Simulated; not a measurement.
CH6AlNZn: results and run times by method

CH6AlNZn has 10 atoms, and is taken here as neutral and with spin multiplicity 1. A run at the r²SCAN-D4/def2-SVP level (107 basis functions) took 2.4 s, on 2 threads of an Arm Neoverse V1. Every run below took under ten seconds.

Neighbour distances include: Zn–Al 2.50 Å, Al–N 1.80 Å, C–N 1.46 Å, Al–H 1.56 Å. Single points, run with an electronic-structure code. Hardware for each run: 2 threads of an Arm Neoverse V1.

Method     Basis                     Energy (hartree)  Wall time  Notes
r²SCAN-D4  def2-SVP (107 functions)  −2117.77173       2.4 s      no search from other starts
HF         STO-3G (43 functions)     −2090.88837       1.2 s

No ratio is drawn from the two times, since the runs differ in settings.

The r²SCAN-D4/def2-SVP run was launched with:
    dft run input.yaml --threads 2 --pin off --max-ram 4350MiB --events-out events.jsonl --progress --plain --runs-dir runs

Each time is the wall time of a single run on a host shared with other jobs, which makes it rough. The program was a development build of December 2026, and later builds may differ in speed. Unless noted, its times include a search for a lower state from other starts. The results hold for the settings shown, and need not be converged.
